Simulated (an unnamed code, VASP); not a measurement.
# How long does r²SCAN take for IrS2?

The system is a crystal of composition IrS2. A run at the r²SCAN level (12 atoms, 5×5×5 k mesh) took 4.9 min in VASP, with 1 MPI rank on an Intel Xeon Platinum 8488C (Sapphire Rapids).

Starting cell: 12 atoms, space group Pa-3, edges of 5.674 Å, angles of 90°, 15.23 Å³ per atom. Relaxation of cell and atoms, computed with the unnamed code. Further output: DOS, Bader charges, populations and fields on a grid. Settings: plane waves to 420 eV with PAW; a 6×6×6 k mesh; no spin polarisation; started from an earlier run; PBE. Result: relaxed volume 15.78 Å³/atom, no gap.

Another cell: 12 atoms, space group Pa-3, edges of 5.644 Å, angles of 90°, 14.98 Å³ per atom. Single point with forces and stress, run with VASP 6.6.1. Settings: plane waves to 550 eV with PAW (Ir, S); a 5×5×5 k mesh; no spin polarisation. r²SCAN took 4.9 min with 1 MPI rank on an Intel Xeon Platinum 8488C (Sapphire Rapids). Result: no gap, pressure 9.0 GPa, largest force 1.096 eV/Å.

The forces show that the atoms are well away from equilibrium. The time of r²SCAN includes a first step with PBE, which took 89 s.

Each step of the r²SCAN run was launched with `mpirun -np 1 vasp_std > vasp.out`.

Each time is the wall time of a single run on a shared host, where other jobs can slow it. The unnamed code was a development build of December 2026. Results belong to these settings; their convergence is not shown here.
